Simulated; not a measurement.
How long does CCSD(T) take for C2H7GeN?

C2H7GeN (SMILES C[CH2][Ge][NH2]) has 11 atoms, and is taken here as neutral and with spin multiplicity 1. A run at the CCSD(T)/def2-TZVPP level (239 basis functions) needed 39 s, on 4 threads of an Intel Xeon 6975P-C (Granite Rapids). Every run below took under a minute.

Neighbour distances include: Ge–N 1.82 Å, Ge–C 2.01 Å, C–C 1.53 Å, N–H 1.01 Å. Single points, run with an electronic-structure code. Hardware for each run: 4 threads of an Intel Xeon 6975P-C (Granite Rapids).

Method      Basis                       Energy (hartree)  Correlation energy (hartree)  HOMO–LUMO gap (eV)  Dipole (D)  Wall time  Notes
BLYP-D4     def2-TZVPP (239 functions)  −2212.25053       –                             2.89                –           1.2 s
revPBE-D4   def2-TZVPP (239 functions)  −2212.06306       –                             2.96                –           1.2 s
B97M-V      def2-TZVPP (239 functions)  −2211.83895       –                             3.30                –           3.7 s
r²SCAN-D4   def2-TZVPP (239 functions)  −2212.14740       –                             3.22                1.52        2.5 s      also forces
HSE06-D4    def2-TZVPP (239 functions)  −2211.81053       –                             3.98                –           1.8 s
PBE0-D4     def2-TZVPP (239 functions)  −2211.81845       –                             4.75                –           1.6 s
r²SCANh-D4  def2-TZVPP (239 functions)  −2212.13326       –                             3.91                –           2.5 s
PBE-QIDH    def2-TZVPP (239 functions)  −2211.46327       –                             –                   –           3.2 s      12 frozen orbitals
MP2         def2-QZVPP (470 functions)  −2210.84113       −1.11148                      –                   –           15 s       12 frozen orbitals
RPA@PBE     def2-TZVPP (239 functions)  −2210.93965       −1.31416                      –                   –           3.8 s      12 frozen orbitals
CCSD(T)     def2-TZVPP (239 functions)  −2210.55676       −0.87566                      –                   –           39 s       12 frozen orbitals

At the same numerical settings on the same kind of machine, PBE-QIDH/def2-TZVPP took about 2.7 times as long as BLYP-D4/def2-TZVPP, RPA@PBE/def2-TZVPP about 3.2 times and CCSD(T)/def2-TZVPP about 33 times. No ratio to BLYP-D4/def2-TZVPP is drawn for r²SCAN-D4/def2-TZVPP or MP2/def2-QZVPP, since the runs differ in settings.

The CCSD(T)/def2-TZVPP run was launched with:
    dft run in.yaml --threads 4 --pin off --events-out ev --progress --plain --max-ram 10444MiB

Each time is the wall time of a single run on a host shared with other jobs, which makes it rough. The times of the program are those of a development build of December 2026. Unless noted, its times include a search for a lower state from other starts. Results belong to these settings; their convergence is not shown here.
